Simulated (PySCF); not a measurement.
How long does B3LYP take for C6H13BO2?

C6H13BO2 (SMILES CC=CCB(OC)OC) has 22 atoms, and is taken here as neutral and with spin multiplicity 1. An NMR calculation at the B3LYP/pcSseg-1 level (218 basis functions) finished in 28 s in PySCF, on 1 thread of an Intel Xeon 6975P-C (Granite Rapids). Every run below took under a minute.

Neighbour distances include: C–O 1.40 Å, B–O 1.35 to 1.37 Å, C–C 1.34 to 1.50 Å, B–C 1.59 Å. NMR calculations, run with PySCF 2.14.0 (with in-house routines). Settings: pcSseg-1 (218 functions); density fitting. Hardware for each run: 1 thread of an Intel Xeon 6975P-C (Granite Rapids).

Method  Mean C shielding (ppm)  Mean H shielding (ppm)  HOMO–LUMO gap (eV)  Wall time  Notes
B3LYP   112.3                   28.27                   6.91                28 s
PBE0    117.8                   28.01                   7.38                32 s       continuum solvent, dimethylsulfoxide; also field gradients

No ratio is drawn from the two times, since the runs differ in settings.

Times are wall-clock times, each measured once on a shared host, where other jobs can slow it. The results hold for the settings shown, and need not be converged.
